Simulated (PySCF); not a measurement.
# Timings for C4H8O2S: ωB97X-D and PBE0

C4H8O2S (SMILES CC=CS(C)(=O)=O) has 15 atoms, and is taken here as neutral and with spin multiplicity 1. An NMR calculation at the PBE0/pcSseg-1 level (166 basis functions) needed 22 s in PySCF, on 1 thread of an Arm Neoverse V2. Every run below took under a minute.

Neighbour distances: S–O 1.47 to 1.48 Å, C–S 1.78 to 1.83 Å, C–C 1.29 to 1.57 Å, C–H 1.09 to 1.18 Å. TDDFT calculation with polarisability, run with PySCF 2.14.0 (with in-house routines). Settings: def2-SVPD (217 functions); density fitting. ωB97X-D (5 singlets and 2 triplets) took 47 s on 1 thread of an Arm Neoverse V2. Result: lowest singlet excitation 6.44 eV, HOMO–LUMO gap 11.17 eV.

The geometry is the same as above. NMR calculation with field gradients, run with PySCF 2.14.0 (with in-house routines). Settings: pcSseg-1 (166 functions); density fitting. PBE0 took 22 s on 1 thread of an Arm Neoverse V2. Result: mean C shielding 92.6 ppm, mean H shielding 27.03 ppm, HOMO–LUMO gap 7.48 eV.

Times are wall-clock times, each measured once on a host shared with other jobs, which makes it rough. Results belong to these settings; their convergence is not shown here.
